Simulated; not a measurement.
# What HF and r²SCAN cost for AlSi2H2

AlSi2H2 has 5 atoms, and is taken here as neutral and with spin multiplicity 2. A run at the r²SCAN-D4/def2-SVP level (64 basis functions) finished in 3.9 s, on 1 thread of an Intel Xeon Platinum 8488C (Sapphire Rapids). Every run below took under ten seconds.

Neighbour distances: Al–Si 2.36 to 2.40 Å, Al–H 1.72 to 1.73 Å. Single points, run with an electronic-structure code. Settings: unrestricted. Each run used 1 thread of an Intel Xeon Platinum 8488C (Sapphire Rapids).

| Method | Basis | Energy (hartree) | Wall time | Notes |
| --- | --- | --- | --- | --- |
| r²SCAN-D4 | def2-SVP (64 functions) | −822.06816 | 3.9 s | no search from other starts |
| HF | STO-3G (29 functions) | −811.06739 | 1.4 s |  |

No ratio is drawn from the two times, since the runs differ in settings. ⟨S²⟩ of the unrestricted determinant reaches 1.84, against 0.75 for a pure spin state.

The r²SCAN-D4/def2-SVP run was launched with `dft run input.yaml --threads 1 --pin off --max-ram 2610MiB --events-out events.jsonl --progress --plain --runs-dir runs`.

Times are wall-clock times, each measured once on a host shared with other jobs, which makes it rough. The times of the program are those of a development build of December 2026. Unless noted, its times include a search for a lower state from other starts. The results hold for the settings shown, and need not be converged.
